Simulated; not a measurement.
# How long does RPA@PBE take for C24H19F6PS2?

C24H19F6PS2 (SMILES F[P-](F)(F)(F)(F)F.c1ccc(Sc2ccc([S+](c3ccccc3)c3ccccc3)cc2)cc1) has 52 atoms, and is taken here as neutral and with spin multiplicity 1. A run at the RPA@PBE/def2-SVP level (569 basis functions) took 21 s, on one NVIDIA H100 GPU and 2 threads of an AMD EPYC 7R13 (Zen 3), building on an earlier run.

Neighbour distances: P–F 1.63 to 1.69 Å, C–S 1.77 to 1.79 Å, C–C 1.40 to 1.41 Å, C–H 1.10 Å. No bond of normal length joins PF6 and C24H19S2, which come within 2.23 Å. Single points, computed with an electronic-structure code. Settings: no search from other starts. Hardware for each run: one NVIDIA H100 GPU and 2 threads of an AMD EPYC 7R13 (Zen 3).

| Method | Basis | Energy (hartree) | Correlation energy (hartree) | HOMO–LUMO gap (eV) | Dipole (D) | Wall time | Notes |
| --- | --- | --- | --- | --- | --- | --- | --- |
| PBE-D4 | def2-SVP (569 functions) | −2659.28517 | – | 3.17 | – | 13 s | density fitting; started from an earlier run |
| r²SCAN-D4 | def2-SVP (569 functions) | −2660.61131 | – | 3.47 | 16.39 | 16 s | density fitting; started from an earlier run; also forces |
| HF | 6-31G (347 functions) | −2651.67665 | – | 10.92 | – | 13 s |  |
| B3LYP-D4 | 6-31G (347 functions) | −2662.47410 | – | 4.92 | – | 14 s |  |
| HSE06 | 6-31G* (512 functions) | −2660.69825 | – | – | 16.45 | 20 s | density fitting; also forces |
| PBE0-D4 | def2-SVP (569 functions) | −2659.45400 | – | 4.97 | 16.37 | 15 s | density fitting; started from an earlier run; also forces |
| MP2 | def2-SVP (569 functions) | −2655.56295 | −4.65429 | – | – | 17 s | 45 frozen orbitals; started from an earlier run |
| RPA@PBE | def2-SVP (569 functions) | −2657.72533 | −7.08048 | – | – | 21 s | 45 frozen orbitals; started from an earlier run |

No ratio to PBE-D4/def2-SVP is drawn for the higher levels, since the runs differ in settings. A busy host probably lengthened several of these runs.

The RPA@PBE/def2-SVP run was launched with `dft run in.yaml --threads 2 --pin off --events-out ev --progress --plain --max-ram 32768MiB --backend cuda --devices 0, --max-vram 18GiB`.

Each time is the wall time of a single run on a host shared with other jobs, which makes it rough. Other jobs may have used the GPU too. The times of the program are those of a development build of December 2026. Results belong to these settings; their convergence is not shown here.
